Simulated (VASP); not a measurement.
# Timings for KFeBr3: PBE and r²SCAN

The system is a crystal of composition KFeBr3. A run at the r²SCAN level (20 atoms, 1×3×1 k mesh) needed 28 min in VASP, with 1 MPI rank on an Intel Xeon.

Cell: 20 atoms, space group Pnma, edges of 8.712, 3.845 and 14.150 Å, angles of 90°, 23.70 Å³ per atom. Single points with forces, stress, populations and fields on a grid, computed with VASP 6.6.1. Settings: a 1×3×1 k mesh; spin-polarised.
- PBE (plane waves to 600 eV with PAW (Br, Fe, K_sv)): 7.9 min with 1 MPI rank on an AMD EPYC 9R14 (Zen 4); gap 0.09 eV, pressure 13.1 GPa, largest force 4.153 eV/Å, net moment 15.99 μB
- r²SCAN (plane waves to 660 eV with PAW (Br, Fe, K_sv)): 28 min with 1 MPI rank on an Intel Xeon; gap 1.21 eV, pressure 12.9 GPa, largest force 4.352 eV/Å, net moment 0.00 μB

No ratio is drawn from the two times, since the runs differ in hardware and settings. The forces show that the atoms are well away from equilibrium. The time of r²SCAN includes a first step with PBE, which took 12 min.

Each step of the r²SCAN run was launched with `mpirun -np 1 vasp_std > vasp.out`.

Times are wall-clock times, each measured once on a host shared with other jobs, which makes it rough. Gaps are read on the k mesh, which can miss the band edges. The 1×3×1 mesh is coarse, and a denser one would cost more. The results hold for the settings shown, and need not be converged.
